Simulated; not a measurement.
# Timings for C2H3ClF: PBE, CCSD(T) and more

C2H3ClF (SMILES FC[CH+]Cl) has 7 atoms, and is taken here with a charge of +1 and with spin multiplicity 1. A run at the CCSD(T)/def2-TZVPP level (177 basis functions) took 57 s, on 2 threads of an Arm Neoverse V1. Every run below took under a minute.

Neighbour distances: C–Cl 1.61 Å, C–F 1.34 Å, C–C 1.46 Å, C–H 1.09 to 1.11 Å. Single points, run with an electronic-structure code. Settings: def2-TZVPP (177 functions). Each run used 2 threads of an Arm Neoverse V1.

| Method | Energy (hartree) | Correlation energy (hartree) | HOMO–LUMO gap (eV) | Wall time | Notes |
| --- | --- | --- | --- | --- | --- |
| PBE-D4 | −637.39870 | – | – | 1.9 s |  |
| r²SCAN-D4 | −637.65789 | – | – | 4.6 s |  |
| B3LYP-D4 | −637.79784 | – | – | 2.9 s |  |
| PBE0-D4 | −637.43715 | – | 5.65 | 3.0 s |  |
| ωB97M-V | −637.69051 | – | – | 8.5 s |  |
| CCSD(T) | −636.96259 | −0.80493 | – | 57 s | 8 frozen orbitals |

With matching settings and hardware, r²SCAN-D4 took about 2.4 times as long as PBE-D4, ωB97M-V about 4.5 times and CCSD(T) about 30 times.

The CCSD(T) run was launched with `dft run in.yaml --threads 2 --pin off --events-out ev --progress --plain --max-ram 4352MiB`.

Each time is the wall time of a single run on a shared host, where other jobs can slow it. The times of the program are those of a development build of December 2026. Unless noted, its times include a search for a lower state from other starts. Results belong to these settings; their convergence is not shown here.
